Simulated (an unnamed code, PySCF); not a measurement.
# What KT2 and PBE0 cost for C5H6NOP

C5H6NOP (SMILES COc1ccpcn1) has 14 atoms, and is taken here as neutral and with spin multiplicity 1. An NMR calculation at the PBE0/pcSseg-1 level (173 basis functions) finished in 17 s in PySCF, on 1 thread of an Arm Neoverse V2.

Neighbour distances include: C–P 1.74 to 1.75 Å, C–O 1.33 to 1.41 Å, C–N 1.32 to 1.33 Å, C–C 1.38 to 1.41 Å. NMR calculations, run with PySCF 2.14.0 (with in-house routines). Settings: pcSseg-1 (173 functions); density fitting. Hardware for each run: 1 thread of an Arm Neoverse V2.

| Method | Mean C shielding (ppm) | Mean H shielding (ppm) | HOMO–LUMO gap (eV) | Wall time | Notes |
| --- | --- | --- | --- | --- | --- |
| KT2 | 51.9 | 25.01 | 3.68 | 27 s |  |
| PBE0 | 42.0 | 24.76 | 5.34 | 17 s | continuum solvent, chloroform |

No ratio is drawn from the two times, since the runs differ in settings.

Another geometry was used too. Neighbour distances include: C–P 1.74 to 1.75 Å, C–O 1.34 to 1.41 Å, C–N 1.32 Å, C–C 1.37 to 1.40 Å. Single point, run with the unnamed code. Settings: def2-SVP (146 functions); no search from other starts. r²SCAN-D4 result: energy −664.90046 hartree.

The r²SCAN-D4/def2-SVP run was launched with `dft run input.yaml --threads 4 --pin off --max-ram 7830MiB --events-out events.jsonl --progress --plain --runs-dir runs`.

Each time is the wall time of a single run on a host shared with other jobs, which makes it rough. The unnamed code was a development build of December 2026. The results hold for the settings shown, and need not be converged.
